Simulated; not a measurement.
# How long does r²SCAN take for C4H7BF2O2?

C4H7BF2O2 (SMILES COC1=[O+][B-](F)(F)CC1) has 16 atoms, and is taken here as neutral and with spin multiplicity 1. A run at the r²SCAN-D4/def2-SVP level (161 basis functions) took 0.96 s, on 4 threads of an AMD EPYC 9R45 (Zen 5). Every run below took under ten seconds.

Neighbour distances include: C–O 1.23 to 1.43 Å, B–F 1.35 to 1.36 Å, B–O 1.72 Å, C–C 1.49 to 1.53 Å. Single points, run with an electronic-structure code. Each run used 4 threads of an AMD EPYC 9R45 (Zen 5).

| Method | Basis | Energy (hartree) | Wall time | Notes |
| --- | --- | --- | --- | --- |
| r²SCAN-D4 | def2-SVP (161 functions) | −531.11272 | 0.96 s | no search from other starts |
| HF | STO-3G (52 functions) | −521.99104 | 0.18 s |  |

No cost ratio is given, since the runs differ in settings.

The r²SCAN-D4/def2-SVP run was launched with `dft run input.yaml --threads 4 --pin off --max-ram 7830MiB --events-out events.jsonl --progress --plain --runs-dir runs`.

Times are wall-clock times, each measured once on a host shared with other jobs, which makes it rough. The times of the program are those of a development build of December 2026. Unless noted, its times include a search for a lower state from other starts. Results belong to these settings; their convergence is not shown here.
